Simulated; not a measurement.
# CB2O: results and run times by method

CB2O (SMILES [B]OC#B) has 4 atoms, and is taken here as neutral and with spin multiplicity 1. A run at the r²SCAN-D4/def2-SVP level (56 basis functions) took 4.8 s, on 1 thread of an AMD EPYC (Zen 3). Every run below took under ten seconds.

Neighbour distances: C–O 1.32 Å, B–O 1.21 Å, B–C 1.30 Å. Single points, computed with an electronic-structure code. Hardware for each run: 1 thread of an AMD EPYC (Zen 3).
- r²SCAN-D4 (def2-SVP, 56 functions; no search from other starts): 4.8 s; energy −162.47270 hartree
- HF (STO-3G, 20 functions): 1.6 s; energy −159.58907 hartree

No ratio is drawn from the two times, since the runs differ in settings. A busy host probably lengthened the run of r²SCAN-D4/def2-SVP.

The r²SCAN-D4/def2-SVP run was launched with `dft run input.yaml --threads 1 --pin off --max-ram 2610MiB --events-out events.jsonl --progress --plain --runs-dir runs`.

Each time is the wall time of a single run on a shared host, where other jobs can slow it. The times of the program are those of a development build of December 2026. Unless noted, its times include a search for a lower state from other starts. The results hold for the settings shown, and need not be converged.
